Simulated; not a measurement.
# What r²SCAN and CCSD(T) cost for MgSiNH2Br

MgSiNH2Br (SMILES [SiH2]=[N][Mg][Br]) has 6 atoms, and is taken here as neutral and with spin multiplicity 1. A run at the CCSD(T)/def2-TZVP level (160 basis functions) took 88 s, on 2 threads of an Intel Xeon at 2.5 GHz (Skylake/Cascade Lake).

Neighbour distances: Mg–Br 2.35 Å, Si–N 1.61 Å, Mg–N 1.91 Å, Si–H 1.46 to 1.48 Å. Single points, run with an electronic-structure code. Each run used 2 threads of an Intel Xeon at 2.5 GHz (Skylake/Cascade Lake).
- r²SCAN-D4 (def2-SVP, 92 functions; no search from other starts): 3.6 s; energy −3119.12433 hartree
- HF (STO-3G, 43 functions): 0.86 s; energy −3082.29969 hartree

No ratio is drawn from the two times, since the runs differ in settings.

Another geometry was used too. Neighbour distances: Mg–Br 2.35 Å, Si–N 1.59 Å, Mg–N 1.87 Å, Si–H 1.50 Å. Single point, computed with an electronic-structure code. Settings: def2-TZVP (160 functions). CCSD(T) (16 frozen orbitals) took 88 s on 2 threads of an Intel Xeon at 2.5 GHz (Skylake/Cascade Lake). Result: energy −3117.51744 hartree, correlation energy −0.83439 hartree.

The CCSD(T)/def2-TZVP run was launched with `dft run input.yaml --threads 2 --pin off --max-ram 4350MiB --events-out events.jsonl --progress --plain --runs-dir runs`.

Times are wall-clock times, each measured once on a shared host, where other jobs can slow it. The program was a development build of December 2026, and later builds may differ in speed. Unless noted, its times include a search for a lower state from other starts. Results belong to these settings; their convergence is not shown here.
